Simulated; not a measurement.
# The cost of calculations on C5H11OP

C5H11OP (SMILES C=C[PH](=O)C(C)C) has 18 atoms, and is taken here as neutral and with spin multiplicity 1. A run at the r²SCAN-D4/def2-SVP level (157 basis functions) needed 2.5 s, on 4 threads of an Arm Neoverse V1. Every run below took under ten seconds.

Neighbour distances include: P–O 1.46 Å, C–P 1.81 to 1.85 Å, C–C 1.32 to 1.52 Å, P–H 1.40 Å. Single points, run with an electronic-structure code. Hardware for each run: 4 threads of an Arm Neoverse V1.
- r²SCAN-D4 (def2-SVP, 157 functions; no search from other starts): 2.5 s; energy −613.22458 hartree
- HF (STO-3G, 50 functions): 0.24 s; energy −604.03566 hartree

No cost ratio is given, since the runs differ in settings.

The r²SCAN-D4/def2-SVP run was launched with `dft run input.yaml --threads 4 --pin off --max-ram 7830MiB --events-out events.jsonl --progress --plain --runs-dir runs`.

Each time is the wall time of a single run on a host shared with other jobs, which makes it rough. The program was a development build of December 2026, and later builds may differ in speed. Unless noted, its times include a search for a lower state from other starts. Results belong to these settings; their convergence is not shown here.
